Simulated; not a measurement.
# Nb5: results and run times by method

Nb5 has 5 atoms, and is taken here as neutral and with spin multiplicity 4, which need not be its ground state. A run at the MP2/def2-TZVP level (200 basis functions) needed 30 s, on 4 threads of an Intel Xeon at 2.6 GHz, building on an earlier run.

Neighbour distances: Nb–Nb 2.36 to 3.90 Å. Single points, computed with an electronic-structure code. Settings: unrestricted; no search from other starts. Each run used 4 threads of an Intel Xeon at 2.6 GHz.

| Method | Basis | Energy (hartree) | Correlation energy (hartree) | Wall time | Notes |
| --- | --- | --- | --- | --- | --- |
| BLYP-D4 | def2-TZVP (200 functions) | −284.67644 | – | 8.0 s | core potential; started from an earlier run |
| PBE-D4 | def2-TZVP (200 functions) | −284.93798 | – | 6.5 s | core potential; started from an earlier run |
| r²SCAN-D4 | def2-TZVP (200 functions) | −284.90351 | – | 21 s | core potential; started from an earlier run |
| HF | STO-3G (135 functions) | −18579.86183 | – | 23 s |  |
| PBE0-D4 | def2-TZVP (200 functions) | −284.67108 | – | 17 s | core potential; started from an earlier run |
| B2PLYP | def2-TZVP (200 functions) | −284.33062 | – | 76 s | no frozen orbitals; core potential; started from an earlier run |
| MP2 | def2-TZVP (200 functions) | −283.39468 | −1.88183 | 30 s | no frozen orbitals; core potential; started from an earlier run |

No ratio to PBE-D4/def2-TZVP is drawn for the higher levels, because of a start from an earlier run. ⟨S²⟩ of the unrestricted determinant reaches 9.23, against 3.75 for a pure spin state.

The MP2/def2-TZVP run was launched with `dft run in.yaml --threads 4 --pin off --events-out ev --progress --plain --max-ram 4787MiB`.

Each time is the wall time of a single run on a shared host, where other jobs can slow it. The times of the program are those of a development build of December 2026. The results hold for the settings shown, and need not be converged.
